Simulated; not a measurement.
# The cost of calculations on C2H6Ga3N

C2H6Ga3N has 12 atoms, and is taken here as neutral and with spin multiplicity 1. A run at the CCSD(T)/def2-TZVPP level (321 basis functions) needed 16 s, on one NVIDIA H100 GPU and 2 threads of an AMD EPYC 7R13 (Zen 3). Every run below took under a minute.

Neighbour distances include: Ga–Ga 2.46 to 2.76 Å, Ga–N 1.85 to 1.86 Å, Ga–C 1.98 to 1.99 Å, C–C 1.33 Å. Single points, computed with an electronic-structure code. Each one ran with one NVIDIA H100 GPU and 2 threads of an AMD EPYC 7R13 (Zen 3).

| Method | Basis | Energy (hartree) | Correlation energy (hartree) | HOMO–LUMO gap (eV) | Dipole (D) | Wall time | Notes |
| --- | --- | --- | --- | --- | --- | --- | --- |
| LDA | def2-TZVPP (321 functions) | −5898.90753 | – | 2.25 | – | 6.0 s |  |
| BLYP-D4 | def2-TZVPP (321 functions) | −5909.35446 | – | 2.30 | – | 6.0 s |  |
| B97M-V | def2-TZVPP (321 functions) | −5908.06209 | – | 2.59 | – | 9.0 s |  |
| r²SCAN-D4 | def2-TZVPP (321 functions) | −5909.06740 | – | 2.73 | 0.22 | 10 s | also forces |
| BHLYP-D4 | def2-TZVPP (321 functions) | −5909.02580 | – | 5.67 | – | 4.2 s |  |
| HSE06-D4 | def2-TZVPP (321 functions) | −5908.25146 | – | 3.32 | – | 4.5 s |  |
| PBE0-D4 | def2-TZVPP (321 functions) | −5908.26084 | – | 4.06 | – | 4.0 s |  |
| B2PLYP | def2-TZVPP (321 functions) | −5907.96366 | – | – | – | 4.2 s | 30 frozen orbitals |
| MP2 | def2-QZVPP (618 functions) | −5905.56613 | −1.98713 | – | – | 13 s | 30 frozen orbitals |
| RPA@PBE | def2-TZVPP (321 functions) | −5905.23026 | −1.90219 | – | – | 7.0 s | 30 frozen orbitals |
| CCSD(T) | def2-TZVPP (321 functions) | −5904.73249 | −1.27981 | – | – | 16 s | 30 frozen orbitals |

No ratio to LDA/def2-TZVPP is drawn for the higher levels, because of different settings or a GPU on a shared host.

The CCSD(T)/def2-TZVPP run was launched with `dft run in.yaml --threads 2 --pin off --events-out ev --progress --plain --max-ram 22528MiB --backend cuda --devices 0, --max-vram 18GiB`.

Each time is the wall time of a single run on a shared host, where other jobs can slow it. Other jobs may have used the GPU too. The times of the program are those of a development build of December 2026. Unless noted, its times include a search for a lower state from other starts. Results belong to these settings; their convergence is not shown here.
